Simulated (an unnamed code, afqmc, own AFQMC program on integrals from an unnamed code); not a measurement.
# The cost of calculations on WNH2

WNH2 has 4 atoms, and is taken here with a charge of +1 and with spin multiplicity 1.

Neighbour distances: W–N 1.81 Å, W–H 2.39 Å, N–H 1.02 to 1.03 Å. Single points, computed with the unnamed code. Settings: core potential.

| Method | Basis | Energy (hartree) | Correlation energy (hartree) | Wall time | Hardware | Notes |
| --- | --- | --- | --- | --- | --- | --- |
| PBE | def2-TZVPP (115 functions) | −122.65081 | – | 23 s | 1 × NVIDIA H100 + 2 threads, AMD EPYC 7R13 (Zen 3) | unrestricted |
| r²SCAN | def2-TZVPP (115 functions) | −122.68993 | – | 16 s | 1 × NVIDIA H100 + 2 threads, AMD EPYC 7R13 (Zen 3) | unrestricted |
| HF | def2-TZVPP (115 functions) | −121.71534 | – | 22 s | 1 thread, AMD EPYC 7R13 (Zen 3) | unrestricted |
| B3LYP | def2-TZVPP (115 functions) | −122.70480 | – | 26 s | 1 × NVIDIA H100 + 2 threads, AMD EPYC 7R13 (Zen 3) | unrestricted |
| PBE0 | def2-TZVPP (115 functions) | −122.60533 | – | 33 s | 1 × NVIDIA H100 + 2 threads, AMD EPYC 7R13 (Zen 3) | unrestricted |
| ωB97M-V | def2-TZVPP (115 functions) | −122.55835 | – | 51 s | 1 × NVIDIA H100 + 2 threads, AMD EPYC 7R13 (Zen 3) | unrestricted |
| B2PLYP | def2-TZVPP (115 functions) | −122.44055 | – | 25 s | 1 × NVIDIA H100 + 2 threads, AMD EPYC 7R13 (Zen 3) | 5 frozen orbitals; unrestricted |
| MP2 | def2-QZVPP (198 functions) | −122.03040 | −0.37625 | 81 s | 1 thread, Arm Neoverse V1 | 5 frozen orbitals |
| RPA@PBE | def2-TZVPP (115 functions) | −122.24926 | −0.56814 | 47 s | 1 × NVIDIA H100 + 2 threads, AMD EPYC 7R13 (Zen 3) | 5 frozen orbitals; unrestricted |

No ratio to PBE/def2-TZVPP is drawn for the higher levels, because of different hardware or settings or searches for a lower state. ⟨S²⟩ of the unrestricted determinant reaches 2.00, against 0.00 for a pure spin state.

The geometry is the same as above. Single points, computed with afqmc (an in-house AFQMC program). Settings: 12 correlated electrons; integrals made beforehand.

| Method | Basis | Energy (hartree) | Hardware | Notes |
| --- | --- | --- | --- | --- |
| AFQMC/HF | def2-SVP (56 functions) | −121.89473 | 1 thread, Arm Neoverse V1 | phaseless, with the HF trial state; statistical error 2.81 millihartree |
| AFQMC/HF | def2-TZVP (83 functions) | −122.01838 | 1 × NVIDIA H100 + 2 threads, AMD EPYC 7R13 (Zen 3) | phaseless, with the HF trial state; statistical error 1.32 millihartree |

Another geometry was used too. Neighbour distances: W–N 1.82 Å, N–H 1.03 to 1.11 Å. The geometry need not be a minimum. Single points, run with the unnamed code. Settings: def2-SVP (56 functions); core potential. Hardware for each run: 1 thread of an Arm Neoverse V2.

| Method | Energy (hartree) | Correlation energy (hartree) | Wall time | Notes |
| --- | --- | --- | --- | --- |
| PBE | −122.57255 | – | 32 s | unrestricted |
| CCSDT(Q) | −121.89514 | −0.33111 | 2.6 min | 5 frozen orbitals |

No ratio is drawn from the two times, since the runs differ in settings. ⟨S²⟩ of the unrestricted determinant reaches 1.92, against 0.00 for a pure spin state.

The AFQMC/HF/def2-TZVP run was launched with `afqmc ham --method phaseless --trial hf --walkers 4000 --populations 20 --least-time 40 --time-step 0.005 --steps-per-block 20 --equilibration-blocks 160 --max-blocks 4000 --target-error 0.0010500000000000002 --factor-cut 1e-05 --seed 4912 --taylor-order 6`.

Times are wall-clock times, each measured once on a shared host, where other jobs can slow it. Other jobs may have used the GPU too. The times of the unnamed code are those of a development build of December 2026. Unless noted, its times include a search for a lower state from other starts. Results belong to these settings; their convergence is not shown here.
